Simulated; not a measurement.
# What r²SCAN and HSE06 cost for MgIn26P26

The system is a supercell of composition MgIn26P26 with a charge of +1 per cell. A run at the HSE06 level (53 atoms, 1×1×1 shifted k mesh) finished in 90 s, on one NVIDIA H100 GPU and 2 threads of an AMD EPYC 7R13 (Zen 3), building on an earlier run. Every run below took under five minutes.

Cell: 53 atoms, edges of 12.533 Å, angles of 60°, 26.27 Å³ per atom. Single points with forces, run with an electronic-structure code. Settings: spin-polarised; total moment held. Each run used one NVIDIA H100 GPU and 2 threads of an AMD EPYC 7R13 (Zen 3).
- r²SCAN (plane waves to 500 eV with PAW (an earlier set); 2×2×2 shifted mesh): 19 s; gap 0.12 eV, largest force 0.124 eV/Å, net moment 1.00 μB
- HSE06 (plane waves to 420 eV with PAW (an earlier set); 1×1×1 shifted mesh; started from an earlier run; also populations, field gradients and analysis of states): 90 s; largest force 0.260 eV/Å

No cost ratio is given, since the runs differ in settings. At one k point in this cell, the results of HSE06 may be off.

Times are wall-clock times, each measured once on a shared host, where other jobs can slow it. Other jobs may have used the GPU too. The program was a development build of December 2026, and later builds may differ in speed. With spin, its times can include a search for a lower state. Gaps lie between the cell's highest filled and lowest empty level on the k mesh. Results belong to these settings; their convergence is not shown here.
